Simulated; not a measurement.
# Ba8Hf7NiO24: results and run times by method

The system is a supercell of composition Ba8Hf7NiO24 with a charge of −1 per cell. A run at the HSE06 level (40 atoms, 1×1×1 shifted k mesh) needed 23 s, on one NVIDIA GB200 GPU and 8 threads of an Arm Neoverse V2.

Cell: 40 atoms, edges of 8.315 Å, angles of 90°, 14.37 Å³ per atom. Single point with forces, populations and analysis of states, computed with an electronic-structure code. Settings: plane waves to 420 eV with PAW; a 1×1×1 shifted k mesh; spin-polarised; symmetry off. HSE06 took 23 s on one NVIDIA GB200 GPU and 8 threads of an Arm Neoverse V2. Result: gap 1.61 eV, largest force 0.078 eV/Å, net moment 1.00 μB.

Starting cell: 40 atoms, edges of 8.315 Å, angles of 90°, 14.37 Å³ per atom. Its atoms' positions may differ from those above. Relaxation of the atoms, run with an electronic-structure code. Further output: populations. Settings: plane waves to 420 eV with PAW; a 1×1×1 shifted k mesh; spin-polarised; symmetry off. PBEsol took 7.9 s on one NVIDIA GB200 GPU and 8 threads of an Arm Neoverse V2. Result: no gap, net moment 1.00 μB.

The HSE06 run was launched with `dft run in.yaml --threads 8 --pin off --max-ram 118750MiB --runs-dir r --events-out ev --progress --plain --backend cuda --devices 0, --max-vram 170GiB`.

Each time is the wall time of a single run on a host shared with other jobs, which makes it rough. Other jobs may have used the GPU too. The times of the program are those of a development build of December 2026. With spin, its times can include a search for a lower state. Gaps lie between the cell's highest filled and lowest empty level on the k mesh. The 1×1×1 mesh is coarse, and a denser one would cost more. The results hold for the settings shown, and need not be converged.
